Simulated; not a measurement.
# The cost of calculations on Si32C

The system is a supercell of composition Si32C with a charge of −1 per cell. A run at the HSE06 level (33 atoms, 1×1×1 shifted k mesh) took 45 s, on one NVIDIA H100 GPU and 2 threads of an AMD EPYC 7R13 (Zen 3), building on an earlier run. Every run below took under a minute.

Cell: 33 atoms, edges of 9.474 Å, angles of 109.5°, 19.84 Å³ per atom. Single points with forces, computed with an electronic-structure code. Settings: a 1×1×1 shifted k mesh; spin-polarised; total moment held. Hardware for each run: one NVIDIA H100 GPU and 2 threads of an AMD EPYC 7R13 (Zen 3).
- PBE (plane waves to 550 eV with PAW (an earlier set)): 4.7 s; gap 0.47 eV, largest force 0.023 eV/Å, net moment 1.00 μB
- r²SCAN (plane waves to 500 eV with PAW (an earlier set)): 6.3 s; gap 0.78 eV, largest force 0.280 eV/Å, net moment 1.00 μB
- HSE06 (plane waves to 420 eV with PAW (an earlier set); started from an earlier run; also populations, field gradients and analysis of states): 45 s; largest force 0.278 eV/Å

No ratio to PBE is drawn for r²SCAN or HSE06, since the runs differ in settings. At one k point in this cell, the results of HSE06 may be off.

Each time is the wall time of a single run on a shared host, where other jobs can slow it. Other jobs may have used the GPU too. The program was a development build of December 2026, and later builds may differ in speed. With spin, its times can include a search for a lower state. Gaps lie between the cell's highest filled and lowest empty level on the k mesh. The 1×1×1 mesh is coarse, and a denser one would cost more. Results belong to these settings; their convergence is not shown here.
